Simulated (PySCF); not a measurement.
# Timings for C8H7BrO2: BP86 and ωB97X

C8H7BrO2 (SMILES Cc1ccc(C(=O)O)cc1Br) has 18 atoms, and is taken here as neutral and with spin multiplicity 1. A run at the ωB97X-D3(BJ)/ma-def2-SVP level (251 basis functions) needed 31 s in PySCF, on 1 thread of an Arm Neoverse V1. Every run below took under a minute.

Neighbour distances include: C–Br 1.89 Å, C–O 1.21 to 1.34 Å, C–C 1.39 to 1.50 Å, O–H 0.97 Å. Single points, run with PySCF 2.14.0 (with in-house routines). Settings: density fitting. Each run used 1 thread of an Arm Neoverse V1.

| Method | Basis | Energy (hartree) | HOMO–LUMO gap (eV) | Dipole (D) | Wall time |
| --- | --- | --- | --- | --- | --- |
| BP86-D3(BJ) | cc-pVDZ (202 functions) | −3034.00842 | 3.84 | 2.70 | 45 s |
| ωB97X-D3(BJ) | ma-def2-SVP (251 functions) | −3033.16434 | 9.75 | 3.10 | 31 s |

No cost ratio is given, since the runs differ in settings.

Times are wall-clock times, each measured once on a shared host, where other jobs can slow it. The results hold for the settings shown, and need not be converged.
